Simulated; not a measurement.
# What PBE and CCSD(T) cost for MgH2Se

MgH2Se has 4 atoms, and is taken here as neutral and with spin multiplicity 5, which need not be its ground state. A run at the CCSD(T)/def2-QZVPP level (212 basis functions) finished in 46 min, on 1 thread of an Intel Xeon Platinum 8259CL (Cascade Lake).

Neighbour distances: Mg–Se 2.59 Å, Se–H 1.48 Å, Mg–H 1.92 Å. Single points, computed with an electronic-structure code.

| Method | Basis | Energy (hartree) | Correlation energy (hartree) | Wall time | Hardware | Notes |
| --- | --- | --- | --- | --- | --- | --- |
| BLYP | def2-QZVPP (212 functions) | −2602.69371 | – | 43 s | 1 thread, Intel Xeon Platinum 8259CL (Cascade Lake) | unrestricted |
| PBE | def2-QZVPP (212 functions) | −2602.17090 | – | 39 s | 1 thread, Intel Xeon Platinum 8259CL (Cascade Lake) | unrestricted |
| B97M-V | def2-QZVPP (212 functions) | −2602.16367 | – | 3.1 min | 1 thread, Intel Xeon Platinum 8259CL (Cascade Lake) | unrestricted |
| r²SCAN | def2-QZVPP (212 functions) | −2602.61990 | – | 96 s | 1 thread, Intel Xeon Platinum 8259CL (Cascade Lake) | unrestricted |
| HF | def2-QZVPP (212 functions) | −2600.48061 | – | 69 s | 1 thread, Intel Xeon Platinum 8259CL (Cascade Lake) | unrestricted |
| B3LYP | def2-QZVPP (212 functions) | −2602.70873 | – | 67 s | 1 thread, Intel Xeon Platinum 8259CL (Cascade Lake) | unrestricted |
| PBE0 | def2-QZVPP (212 functions) | −2602.26169 | – | 88 s | 1 thread, Intel Xeon Platinum 8259CL (Cascade Lake) | unrestricted |
| ωB97M-V | def2-QZVPP (212 functions) | −2602.47531 | – | 2.5 min | 1 thread, Intel Xeon Platinum 8259CL (Cascade Lake) | unrestricted |
| B2PLYP | def2-QZVPP (212 functions) | −2602.11094 | – | 88 s | 1 thread, Intel Xeon Platinum 8259CL (Cascade Lake) | 19 frozen orbitals; unrestricted |
| CCSD(T) | def2-TZVPP (108 functions) | −2600.60842 | −0.19189 | 30 s | 1 × NVIDIA H100 + 2 threads, AMD EPYC 7R13 (Zen 3) | 19 frozen orbitals; restricted open-shell |
| CCSD(T) | def2-QZVPP (212 functions) | −2600.68017 | −0.20660 | 46 min | 1 thread, Intel Xeon Platinum 8259CL (Cascade Lake) | 19 frozen orbitals; restricted open-shell |

No ratio to PBE/def2-QZVPP is drawn for the higher levels, because of different hardware or settings or searches for a lower state.

The CCSD(T)/def2-QZVPP run was launched with `dft run in.yaml --threads 1 --pin off --events-out ev --progress --plain --max-ram 2393MiB`.

Times are wall-clock times, each measured once on a shared host, where other jobs can slow it. Other jobs may have used the GPU too. The times of the program are those of a development build of December 2026. Unless noted, its times include a search for a lower state from other starts. Results belong to these settings; their convergence is not shown here.
